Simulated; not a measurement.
# The cost of calculations on Li3Y

The system is a crystal of composition Li3Y. A relaxation of cell and atoms at the r²SCAN level (8 atoms, 8×8×8 k mesh) needed 72 s, on 1 thread of an Arm Neoverse V2.

Starting cell: 8 atoms, space group Pm-3n, edges of 5.750 Å, angles of 90°, 23.76 Å³ per atom. Relaxations of cell and atoms, computed with an electronic-structure code. Settings: an 8×8×8 k mesh; no spin polarisation.

| Method | Basis | Relaxed volume (Å³/atom) | Gap (eV) | Wall time | Hardware |
| --- | --- | --- | --- | --- | --- |
| PBE | PAW, 420 eV | 22.10 | none | 17 s | 1 thread, Intel Xeon 6975P-C (Granite Rapids) |
| r²SCAN | PAW, 500 eV | 22.41 | none | 72 s | 1 thread, Arm Neoverse V2 |

No ratio is drawn from the two times, since the runs differ in hardware and settings.

The r²SCAN run was launched with `dft run input.yaml --threads 1 --pin off --max-ram 3072MiB --backend cpu --events-out ev --progress --plain --runs-dir out`.

Times are wall-clock times, each measured once on a host shared with other jobs, which makes it rough. The program was a development build of December 2026, and later builds may differ in speed. The results hold for the settings shown, and need not be converged.
